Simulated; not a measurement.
# Sr2Hg at 2 levels of theory: results, times and hardware

The system is a crystal of composition Sr2Hg. A relaxation of cell and atoms at the r²SCAN level (3 atoms, 8×8×8 k mesh) took 87 s, on 2 threads of an Intel Xeon Platinum 8375C (Ice Lake), building on an earlier run. Every run below took under ten minutes.

Starting cell: 3 atoms, space group I4/mmm, edges of 4.064, 4.064 and 7.892 Å, angles of 75.1°, 75.1° and 90°, 40.47 Å³ per atom. Relaxation of cell and atoms, run with an electronic-structure code. Further output: DOS, Bader charges, populations and fields on a grid. Settings: plane waves to 500 eV with PAW; an 8×8×8 k mesh; no spin polarisation; started from an earlier run. r²SCAN took 87 s on 2 threads of an Intel Xeon Platinum 8375C (Ice Lake). Result: relaxed volume 38.92 Å³/atom, no gap.

Starting cell: 3 atoms, space group I4/mmm, edges of 7.565 Å, angles of 149.8°, 149.8° and 43.2°, 36.34 Å³ per atom. Relaxation of cell and atoms, computed with an electronic-structure code. Further output: fields on a grid. Settings: plane waves to 420 eV with PAW; a 16×16×16 k mesh; no spin polarisation. PBEsol took 5.9 min on 1 thread of an Arm Neoverse V1. Result: relaxed volume 37.00 Å³/atom, no gap.

The r²SCAN run was launched with `dft run input.yaml --threads 2 --pin off --max-ram 2560MiB --backend cpu --events-out ev --progress --plain --runs-dir out`.

Times are wall-clock times, each measured once on a shared host, where other jobs can slow it. The program was a development build of December 2026, and later builds may differ in speed. Results belong to these settings; their convergence is not shown here.
